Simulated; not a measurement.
# ZnBNHSe: results and run times by method

ZnBNHSe has 5 atoms, and is taken here with a charge of +1 and with spin multiplicity 1. A run at the CCSD(T)/def2-TZVP level (164 basis functions) needed 83 s, on 2 threads of an Intel Xeon at 2.7 GHz. Every run below took under five minutes.

Neighbour distances: B–Se 1.83 Å, Zn–N 1.84 Å, B–N 1.27 Å, Se–H 1.45 Å. Single points, run with an electronic-structure code. Each one ran with 2 threads of an Intel Xeon at 2.7 GHz.

| Method | Basis | Energy (hartree) | Wall time | Notes |
| --- | --- | --- | --- | --- |
| r²SCAN-D4 | def2-SVP (96 functions) | −4260.18610 | 1.5 s | no search from other starts |
| HF | STO-3G (47 functions) | −4209.46556 | 1.5 s |  |

No ratio is drawn from the two times, since the runs differ in settings.

Another geometry was used too. Neighbour distances: B–Se 1.89 Å, Zn–N 1.81 Å, B–N 1.30 Å, Se–H 1.48 Å. Single point, run with an electronic-structure code. Settings: def2-TZVP (164 functions). CCSD(T) (16 frozen orbitals) took 83 s on 2 threads of an Intel Xeon at 2.7 GHz. Result: energy −4258.29841 hartree, correlation energy −1.16297 hartree.

The CCSD(T)/def2-TZVP run was launched with `dft run input.yaml --threads 2 --pin off --max-ram 4350MiB --events-out events.jsonl --progress --plain --runs-dir runs`.

Times are wall-clock times, each measured once on a shared host, where other jobs can slow it. The times of the program are those of a development build of December 2026. Unless noted, its times include a search for a lower state from other starts. The results hold for the settings shown, and need not be converged.
